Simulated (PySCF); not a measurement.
What PBE and CCSD(T) cost for GeHCl4F

GeHCl4F has 7 atoms, and is taken here as neutral and with spin multiplicity 1. A run at the CCSD(T)/def2-SVP level (123 basis functions) finished in 54 s in PySCF, on 2 threads of an Intel Xeon 6975P-C (Granite Rapids).

Neighbour distances: Ge–Cl 2.12 to 2.49 Å, Ge–F 1.97 Å, Cl–H 1.59 Å, F–H 1.10 Å. The geometry comes from a search for a transition state. Single points, run with PySCF 2.14.0. Settings: density fitting. Hardware for each run: 2 threads of an Intel Xeon 6975P-C (Granite Rapids).

Method     Basis                       Energy (hartree)  Correlation energy (hartree)  HOMO–LUMO gap (eV)  Dipole (D)  Wall time  Notes
PBE-D4     def2-TZVPP (261 functions)  −4017.34325       –                             3.78                0.56        17 s
SVWN5      def2-TZVPP (261 functions)  −4008.81003       –                             3.61                0.53        11 s
r²SCAN-D4  def2-TZVPP (261 functions)  −4018.32517       –                             4.30                0.59        26 s
B3LYP-D4   def2-TZVPP (261 functions)  −4018.59757       –                             5.51                0.52        14 s
PBE0-D4    def2-TZVPP (261 functions)  −4017.53527       –                             6.11                0.55        14 s
ωB97M-V    def2-TZVPP (261 functions)  −4018.26028       –                             10.44               0.53        62 s
PBE-QIDH   def2-TZVPP (261 functions)  −4016.85619       –                             –                   –           15 s       30 frozen orbitals
MP2        def2-TZVPP (261 functions)  −4014.88167       −1.28830                      –                   –           5.4 s      30 frozen orbitals
CCSD(T)    def2-SVP (123 functions)    −4013.59643       −1.03164                      –                   –           54 s       30 frozen orbitals

With matching settings and hardware, ωB97M-V/def2-TZVPP took about 5.4 times as long as SVWN5/def2-TZVPP, PBE-QIDH/def2-TZVPP about 1.3 times and MP2/def2-TZVPP about 0.48 times. A ratio under one can come from fewer iterations or a quieter host. No ratio to SVWN5/def2-TZVPP is drawn for CCSD(T)/def2-SVP, since the runs differ in settings.

The CCSD(T)/def2-SVP run was launched with:
    python input.py

Times are wall-clock times, each measured once on a host shared with other jobs, which makes it rough. Results belong to these settings; their convergence is not shown here.
